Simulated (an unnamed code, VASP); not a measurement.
# Li3YSb2 at 2 levels of theory: results, times and hardware

The system is a crystal of composition Li3YSb2. A run at the r²SCAN level (12 atoms, 3×3×2 k mesh) needed 23 min in VASP, with 1 MPI rank on an AMD EPYC (Zen 5).

Starting cell: 6 atoms, space group P-3m1, edges of 4.531, 4.531 and 7.187 Å, angles of 90°, 90° and 120°, 21.30 Å³ per atom. Relaxation of cell and atoms, run with the unnamed code. Settings: plane waves to 420 eV with PAW; a 12×12×6 k mesh; no spin polarisation; PBE. Result: relaxed volume 21.32 Å³/atom, no gap.

Another cell: 12 atoms, space group P-3m1, edges of 4.531, 9.063 and 7.187 Å, angles of 90°, 90° and 120°, 21.30 Å³ per atom. Single point with forces and stress, computed with VASP 6.6.1. Settings: plane waves to 830 eV with PAW (Li_sv, Sb, Y_sv); a 3×3×2 k mesh; no spin polarisation. r²SCAN took 23 min with 1 MPI rank on an AMD EPYC (Zen 5). Result: no gap, pressure 0.2 GPa, largest force 0.052 eV/Å.

The time of r²SCAN includes a first step with PBE, which took 3.4 min.

Each step of the r²SCAN run was launched with `mpirun -np 1 vasp_std > vasp.out`.

Each time is the wall time of a single run on a shared host, where other jobs can slow it. The 3×3×2 mesh is coarse, and a denser one would cost more. Results belong to these settings; their convergence is not shown here.
